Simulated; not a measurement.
# What PBEsol and HSE06 cost for Ge5Si3C8

The system is a periodic cell of composition Ge5Si3C8. A run at the HSE06 level (64 atoms, 1×1×1 shifted k mesh) took 54 s, on one NVIDIA H100 GPU and 2 threads of an AMD EPYC 7R13 (Zen 3).

Cell: 64 atoms, space group P1, edges of 8.973 Å, angles of 90°, 11.29 Å³ per atom. Single point with forces, populations and analysis of states, run with an electronic-structure code. Settings: plane waves to 420 eV with PAW; a 1×1×1 shifted k mesh; no spin polarisation; symmetry off. HSE06 took 54 s on one NVIDIA H100 GPU and 2 threads of an AMD EPYC 7R13 (Zen 3). Result: largest force 0.039 eV/Å.

At one k point in this cell, the results of HSE06 may be off.

Starting cell: 64 atoms, space group P1, edges of 8.972 Å, angles of 90°, 11.28 Å³ per atom. Relaxation of the atoms and part of the cell, run with an electronic-structure code. Further output: populations. Settings: plane waves to 420 eV with PAW; a 1×1×1 shifted k mesh; no spin polarisation; symmetry off. PBEsol took 27 s on one NVIDIA H100 GPU and 2 threads of an AMD EPYC 7R13 (Zen 3). Result: relaxed volume 11.29 Å³/atom, gap 2.44 eV.

The HSE06 run was launched with `dft run in.yaml --threads 2 --pin off --max-ram 20900MiB --runs-dir r --events-out ev --progress --plain --backend cuda --devices 0, --max-vram 18GiB`.

Each time is the wall time of a single run on a host shared with other jobs, which makes it rough. Other jobs may have used the GPU too. The program was a development build of December 2026, and later builds may differ in speed. Gaps are read on the k mesh, which can miss the band edges. The 1×1×1 mesh is coarse, and a denser one would cost more. Results belong to these settings; their convergence is not shown here.
